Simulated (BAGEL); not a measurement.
# C3H4FO: results and run times by method

C3H4FO (SMILES CC(F)=C[O-]) has 9 atoms, and is taken here with a charge of −1 and with spin multiplicity 1. A run at the B3LYP/6-31G* level (78 basis functions) finished in 8.1 s in BAGEL, on 1 thread of an Arm Neoverse V2. Every run below took under ten seconds.

Neighbour distances: C–F 1.42 Å, C–O 1.26 Å, C–C 1.35 to 1.50 Å, C–H 1.09 to 1.14 Å. Single points, computed with BAGEL 1.2.2. Settings: 6-31G* (78 functions); density fitting with qzvpp-jkfit. Each one ran with 1 thread of an Arm Neoverse V2.

| Method | Energy (hartree) | HOMO–LUMO gap (eV) | Wall time |
| --- | --- | --- | --- |
| HF | −290.16368 | 12.70 | 1.1 s |
| B3LYP | −291.74780 | 5.78 | 8.1 s |
| PBE0 | −291.43324 | 6.40 | 7.8 s |

No ratio to HF is drawn for B3LYP or PBE0, because of a very short run. The highest filled level lies above zero in at least one run, where the extra charge is then held only by the finite basis.

The B3LYP run was launched with `BAGEL_NUM_THREADS=1 BAGEL calc.json > calc.out`.

Each time is the wall time of a single run on a host shared with other jobs, which makes it rough. The results hold for the settings shown, and need not be converged.
